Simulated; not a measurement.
Timings for AlHO2: PBE, RPA@PBE and more

AlHO2 has 4 atoms, and is taken here as neutral and with spin multiplicity 1. A run at the RPA@PBE/cc-pVTZ level (108 basis functions) took 19 s, on 1 thread of an AMD EPYC 7R13 (Zen 3). Every run below took under a minute.

Neighbour distances: Al–O 1.67 Å, O–O 1.29 Å, Al–H 1.58 Å. Single points, run with an electronic-structure code.

Method   Basis                    Energy (hartree)  Correlation energy (hartree)  Wall time  Hardware                         Notes
PBE      cc-pVTZ (108 functions)  −393.11416        –                             12 s       1 thread, AMD EPYC 7R13 (Zen 3)  unrestricted
r²SCAN   cc-pVTZ (108 functions)  −393.29968        –                             22 s       1 thread, AMD EPYC 7R13 (Zen 3)  unrestricted
HF       cc-pVTZ (108 functions)  −392.16261        –                             8.0 s      1 thread, AMD EPYC 7R13 (Zen 3)  unrestricted
B3LYP    cc-pVTZ (108 functions)  −393.41584        –                             11 s       1 thread, AMD EPYC 7R13 (Zen 3)  unrestricted
HSE06    cc-pVTZ (108 functions)  −393.10619        –                             12 s       1 thread, AMD EPYC 7R13 (Zen 3)  unrestricted
ωB97M-V  cc-pVTZ (108 functions)  −393.32858        –                             34 s       1 thread, AMD EPYC 7R13 (Zen 3)  unrestricted
B2PLYP   cc-pVTZ (108 functions)  −393.17771        –                             16 s       1 thread, AMD EPYC 7R13 (Zen 3)  7 frozen orbitals; unrestricted
MP2      STO-3G (20 functions)    −387.25118        −0.17880                      0.06 s     1 thread, Arm Neoverse V2        7 frozen orbitals; no search from other starts
RPA@PBE  cc-pVTZ (108 functions)  −392.93516        −0.86766                      19 s       1 thread, AMD EPYC 7R13 (Zen 3)  7 frozen orbitals; unrestricted

No ratio to PBE/cc-pVTZ is drawn for the higher levels, because of different hardware or settings or searches for a lower state. ⟨S²⟩ of the unrestricted determinant reaches 1.00, against 0.00 for a pure spin state.

The RPA@PBE/cc-pVTZ run was launched with:
    dft run in.yaml --threads 1 --pin off --events-out ev --progress --plain --max-ram 4096MiB --backend cpu

Times are wall-clock times, each measured once on a shared host, where other jobs can slow it. The program was a development build of December 2026, and later builds may differ in speed. Unless noted, its times include a search for a lower state from other starts. Results belong to these settings; their convergence is not shown here.
